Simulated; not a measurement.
# Be17Ti2 at 2 levels of theory: results, times and hardware

The system is a periodic cell of composition Be17Ti2. A run at the r²SCAN level (38 atoms, 5×5×5 k mesh) needed 2.6 min, on 1 thread of an Arm Neoverse V1. Every run below took under five minutes.

Cell: 38 atoms, space group P6_3/mmc, edges of 7.344, 7.344 and 7.170 Å, angles of 90°, 90° and 120°, 8.81 Å³ per atom. Single points with forces and stress, computed with an electronic-structure code. Settings: no spin polarisation. Each run used 1 thread of an Arm Neoverse V1.

| Method | Basis | k mesh | Gap (eV) | Pressure (GPa) | Largest force (eV/Å) | Wall time | Notes |
| --- | --- | --- | --- | --- | --- | --- | --- |
| PBE | PAW, 420 eV | 3×3×4 | none | −0.5 | 0.047 | 34 s |  |
| r²SCAN | PAW, 500 eV | 5×5×5 | none | −0.7 | 0.029 | 2.6 min | also populations, fields on a grid and field gradients |

No cost ratio is given, since the runs differ in settings.

The r²SCAN run was launched with `dft run input.yaml --threads 1 --pin off --max-ram 2560MiB --backend cpu --events-out ev --progress --plain --runs-dir out`.

Each time is the wall time of a single run on a shared host, where other jobs can slow it. The times of the program are those of a development build of December 2026. Results belong to these settings; their convergence is not shown here.
